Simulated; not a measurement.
# The cost of calculations on CH6NO

CH6NO (SMILES CN.[OH-]) has 9 atoms, and is taken here with a charge of −1 and with spin multiplicity 1. A run at the CCSD(T)/def2-TZVPPD level (216 basis functions) finished in 82 s, on 4 threads of an Arm Neoverse N1.

Neighbour distances: C–N 1.44 Å, O–H 0.96 Å, N–H 1.02 to 1.08 Å, C–H 1.10 to 1.11 Å. No bond of normal length joins HO and CH5N, which come within 1.61 Å. Single points, computed with an electronic-structure code. Hardware for each run: 4 threads of an Arm Neoverse N1.

| Method | Basis | Energy (hartree) | Correlation energy (hartree) | HOMO–LUMO gap (eV) | Wall time | Notes |
| --- | --- | --- | --- | --- | --- | --- |
| BLYP-D4 | def2-TZVPPD (216 functions) | −171.71641 | – | – | 2.3 s |  |
| PBE-D4 | def2-TZVPPD (216 functions) | −171.55947 | – | – | 2.0 s |  |
| B97M-V | def2-TZVPPD (216 functions) | −171.71817 | – | – | 7.5 s |  |
| r²SCAN-D4 | def2-TZVPPD (216 functions) | −171.65947 | – | – | 3.6 s |  |
| HF | STO-3G (21 functions) | −168.16522 | – | – | 0.10 s |  |
| B3LYP-D4 | def2-TZVPPD (216 functions) | −171.77693 | – | – | 2.7 s |  |
| PBE0-D4 | def2-TZVPPD (216 functions) | −171.56068 | – | 4.27 | 2.6 s |  |
| ωB97M-V | def2-TZVPPD (216 functions) | −171.67664 | – | – | 8.0 s |  |
| B2PLYP | def2-TZVPPD (216 functions) | −171.62590 | – | – | 4.9 s | 3 frozen orbitals |
| MP2 | def2-QZVPPD (390 functions) | −171.44214 | −0.74249 | – | 18 s | 3 frozen orbitals |
| CCSD(T) | def2-TZVPPD (216 functions) | −171.43636 | −0.74394 | – | 82 s | 3 frozen orbitals |

With matching settings and hardware, ωB97M-V/def2-TZVPPD took about 4.0 times as long as PBE-D4/def2-TZVPPD, B2PLYP/def2-TZVPPD about 2.4 times and CCSD(T)/def2-TZVPPD about 41 times. No ratio to PBE-D4/def2-TZVPPD is drawn for MP2/def2-QZVPPD, since the runs differ in settings.

The CCSD(T)/def2-TZVPPD run was launched with `dft run in.yaml --threads 4 --pin off --events-out ev --progress --plain --max-ram 9574MiB`.

Times are wall-clock times, each measured once on a shared host, where other jobs can slow it. The program was a development build of December 2026, and later builds may differ in speed. Unless noted, its times include a search for a lower state from other starts. Results belong to these settings; their convergence is not shown here.
